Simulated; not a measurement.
# How long does PBE0 take for AlSiNH5F3?

AlSiNH5F3 (SMILES [F][Al-]([F])([F])[NH2+][SiH3]) has 11 atoms, and is taken here as neutral and with spin multiplicity 3, which need not be its ground state. A run at the PBE0/def2-SVPD level (177 basis functions) needed 20 s, on 2 threads of an Intel Xeon at 2.6 GHz (Ice Lake). Every run below took under a minute.

Neighbour distances include: Al–F 1.67 Å, Si–N 1.82 Å, Al–N 2.00 Å, Si–H 1.48 to 1.49 Å. Single point, computed with an electronic-structure code. Settings: def2-SVPD (177 functions); unrestricted. PBE0 took 20 s on 2 threads of an Intel Xeon at 2.6 GHz (Ice Lake). Result: energy −888.22257 hartree.

Another geometry was used too. Neighbour distances include: Al–F 1.65 Å, Si–N 1.80 Å, Al–N 2.01 Å, Si–H 1.46 to 1.47 Å. Single point, computed with an electronic-structure code. Settings: def2-SVP (117 functions); unrestricted; no search from other starts. r²SCAN-D4 took 4.2 s on 2 threads of an Intel Xeon at 2.6 GHz (Ice Lake). Result: energy −888.57323 hartree.

The PBE0/def2-SVPD run was launched with `dft run input.yaml --threads 2 --pin off --max-ram 5220MiB --events-out events.jsonl --progress --plain --runs-dir runs`.

Each time is the wall time of a single run on a shared host, where other jobs can slow it. The times of the program are those of a development build of December 2026. Unless noted, its times include a search for a lower state from other starts. The results hold for the settings shown, and need not be converged.
